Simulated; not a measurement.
NiF4 at 7 levels of theory: results, times and hardware

NiF4 (SMILES [F][Ni]([F])([F])[F]) has 5 atoms, and is taken here as neutral and with spin multiplicity 3, which need not be its ground state. A geometry optimisation at the B2PLYP/x2c-TZVPPall level (188 basis functions) took 5.7 min, on 4 threads of an Intel Xeon 6975P-C (Granite Rapids). Every run below took under ten minutes.

Neighbour distances at the start: Ni–F 1.72 to 1.74 Å. Geometry optimisations, run with an electronic-structure code. Settings: x2c-TZVPPall (188 functions); unrestricted.

Method  Energy (hartree)  Dipole (D)  Wall time  Hardware                                        Notes
PBE     −1919.92134       0.00        63 s       4 threads, Arm Neoverse V1
r²SCAN  −1920.32623       0.00        91 s       4 threads, Arm Neoverse V1
HF      −1917.33226       1.68        8.2 min    4 threads, Arm Neoverse V1
B3LYP   −1920.50805       0.00        66 s       4 threads, Arm Neoverse V1
BHLYP   −1920.21410       1.18        8.8 min    4 threads, Arm Neoverse V1
PBE0    −1919.82980       0.00        90 s       4 threads, Arm Neoverse V1
B2PLYP  −1920.05699       –           5.7 min    4 threads, Intel Xeon 6975P-C (Granite Rapids)  9 frozen orbitals

No ratio to PBE is drawn for the higher levels, because of different hardware or possibly different numbers of steps. ⟨S²⟩ of the unrestricted determinant reaches 3.01, against 2.00 for a pure spin state.

The B2PLYP run was launched with:
    dft run input.yaml --threads 4 --pin off --max-ram 8192MiB --backend cpu --events-out ev --progress --plain --runs-dir out

Each time is the wall time of a single run on a host shared with other jobs, which makes it rough. The times of the program are those of a development build of December 2026. Unless noted, its times include a search for a lower state from other starts. The results hold for the settings shown, and need not be converged.
